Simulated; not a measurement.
# What MP2 and CCSD(T) cost for CH4BInSi

CH4BInSi has 8 atoms, and is taken here as neutral and with spin multiplicity 1. A run at the CCSD(T)/def2-SVP level (92 basis functions) finished in 25 s, on 1 thread of an AMD EPYC (Zen 3). Every run below took under a minute.

Neighbour distances include: In–Si 2.81 Å, Si–C 1.76 Å, B–C 1.50 Å, Si–H 1.52 Å. Single points, run with an electronic-structure code. Settings: core potential. Each run used 1 thread of an AMD EPYC (Zen 3).

| Method | Basis | Energy (hartree) | Correlation energy (hartree) | Wall time | Notes |
| --- | --- | --- | --- | --- | --- |
| MP2 | def2-TZVPP (210 functions) | −543.66770 | −0.65338 | 28 s | 11 frozen orbitals |
| CCSD(T) | def2-SVP (92 functions) | −543.28527 | −0.44778 | 25 s | 11 frozen orbitals |

No ratio is drawn from the two times, since the runs differ in settings.

The CCSD(T)/def2-SVP run was launched with `dft run input.yaml --threads 1 --pin off --max-ram 2610MiB --events-out events.jsonl --progress --plain --runs-dir runs`.

Each time is the wall time of a single run on a shared host, where other jobs can slow it. The times of the program are those of a development build of December 2026. Unless noted, its times include a search for a lower state from other starts. Results belong to these settings; their convergence is not shown here.
